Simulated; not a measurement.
Timings for CHS2Si: HF and r²SCAN

CHS2Si (SMILES S=C[Si]#[S+]) has 5 atoms, and is taken here with a charge of +1 and with spin multiplicity 1. A run at the r²SCAN-D4/def2-SVP level (73 basis functions) finished in 4.2 s, on 1 thread of an Intel Xeon at 2.5 GHz (Skylake/Cascade Lake).

Neighbour distances: Si–S 1.96 Å, C–S 1.63 Å, Si–C 1.87 Å, C–H 1.10 Å. Single points, computed with an electronic-structure code. Hardware for each run: 1 thread of an Intel Xeon at 2.5 GHz (Skylake/Cascade Lake).

Method     Basis                    Energy (hartree)  Wall time  Notes
r²SCAN-D4  def2-SVP (73 functions)  −1123.76582       4.2 s      no search from other starts
HF         STO-3G (33 functions)    −1109.66149       0.99 s

No cost ratio is given, since the runs differ in settings.

The r²SCAN-D4/def2-SVP run was launched with:
    dft run input.yaml --threads 1 --pin off --max-ram 2610MiB --events-out events.jsonl --progress --plain --runs-dir runs

Each time is the wall time of a single run on a host shared with other jobs, which makes it rough. The times of the program are those of a development build of December 2026. Unless noted, its times include a search for a lower state from other starts. Results belong to these settings; their convergence is not shown here.
